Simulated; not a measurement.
How long does RPA@PBE take for Cu5Al2?

Cu5Al2 has 7 atoms, and is taken here with a charge of −1 and with spin multiplicity 1. A run at the RPA@PBE/def2-TZVPD level (326 basis functions) needed 31 s, on 4 threads of an Arm Neoverse V1, building on an earlier run.

Neighbour distances: Cu–Cu 2.37 to 2.63 Å, Cu–Al 2.41 to 2.50 Å. Single points, run with an electronic-structure code. Settings: def2-TZVPD (326 functions); no search from other starts; started from an earlier run. Hardware for each run: 4 threads of an Arm Neoverse V1.

Method      Energy (hartree)  Correlation energy (hartree)  HOMO–LUMO gap (eV)  Wall time  Notes
PBE-D4      −8686.29364       –                             0.56                13 s       also forces
r²SCAN-D4   −8687.61873       –                             0.68                27 s
HF          −8678.47956       –                             4.60                26 s
PBE0-D4     −8686.24966       –                             1.73                35 s
r²SCANh-D4  −8687.48188       –                             1.14                40 s
B2PLYP      −8685.94873       –                             –                   42 s       55 frozen orbitals
RPA@PBE     −8681.33006       −3.15258                      –                   31 s       55 frozen orbitals

No ratio to PBE-D4 is drawn for the higher levels, since the runs differ in settings.

The RPA@PBE run was launched with:
    dft run in.yaml --threads 4 --pin off --events-out ev --progress --plain --max-ram 4787MiB

Each time is the wall time of a single run on a host shared with other jobs, which makes it rough. The program was a development build of December 2026, and later builds may differ in speed. Results belong to these settings; their convergence is not shown here.
